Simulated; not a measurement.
# How long does CCSD(T) take for C2CaGa?

C2CaGa (SMILES [C-]1=[C]2[Ga+][Ca-]12) has 4 atoms, and is taken here with a charge of −1 and with spin multiplicity 3, which need not be its ground state. A run at the CCSD(T)/def2-TZVPPD level (164 basis functions) finished in 89 s, on 2 threads of an Arm Neoverse V2. Every run below took under five minutes.

Neighbour distances: Ca–Ga 3.47 Å, Ga–C 2.03 Å, Ca–C 2.31 to 2.54 Å, C–C 1.28 Å. Single point, computed with an electronic-structure code. Settings: def2-TZVPPD (164 functions); unrestricted. CCSD(T) (16 frozen orbitals) took 89 s on 2 threads of an Arm Neoverse V2. Result: energy −2676.47417 hartree, correlation energy −0.75201 hartree.

Another geometry was used too. Neighbour distances: Ca–Ga 3.34 Å, Ga–C 2.01 Å, Ca–C 2.34 to 2.68 Å, C–C 1.27 Å. Single point, run with an electronic-structure code. Settings: def2-SVPD (105 functions); unrestricted; no search from other starts. r²SCAN-D4 took 5.4 s on 2 threads of an Arm Neoverse V2. Result: energy −2678.12432 hartree.

The CCSD(T)/def2-TZVPPD run was launched with `dft run input.yaml --threads 2 --pin off --max-ram 4350MiB --events-out events.jsonl --progress --plain --runs-dir runs`.

Times are wall-clock times, each measured once on a shared host, where other jobs can slow it. The program was a development build of December 2026, and later builds may differ in speed. Unless noted, its times include a search for a lower state from other starts. Results belong to these settings; their convergence is not shown here.
